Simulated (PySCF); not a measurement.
# What KT2 and PBE0 cost for C6H18NPSi

C6H18NPSi (SMILES CC(C)P([SiH3])CN(C)C) has 27 atoms, and is taken here as neutral and with spin multiplicity 1. An NMR calculation at the PBE0/pcSseg-1 level (257 basis functions) finished in 34 s in PySCF, on 1 thread of an AMD EPYC 9R45 (Zen 5).

Neighbour distances include: Si–P 2.26 Å, C–P 1.88 Å, C–N 1.44 to 1.45 Å, C–C 1.52 to 1.53 Å. NMR calculations, computed with PySCF 2.14.0 (with in-house routines). Settings: pcSseg-1 (257 functions); density fitting. Each one ran with 1 thread of an AMD EPYC 9R45 (Zen 5).
- KT2: 50 s; mean C shielding 142.0 ppm, mean H shielding 28.98 ppm, HOMO–LUMO gap 4.52 eV
- PBE0 (continuum solvent, chloroform): 34 s; mean C shielding 145.4 ppm, mean H shielding 29.10 ppm, HOMO–LUMO gap 6.60 eV

No ratio is drawn from the two times, since the runs differ in settings.

Times are wall-clock times, each measured once on a host shared with other jobs, which makes it rough. Results belong to these settings; their convergence is not shown here.
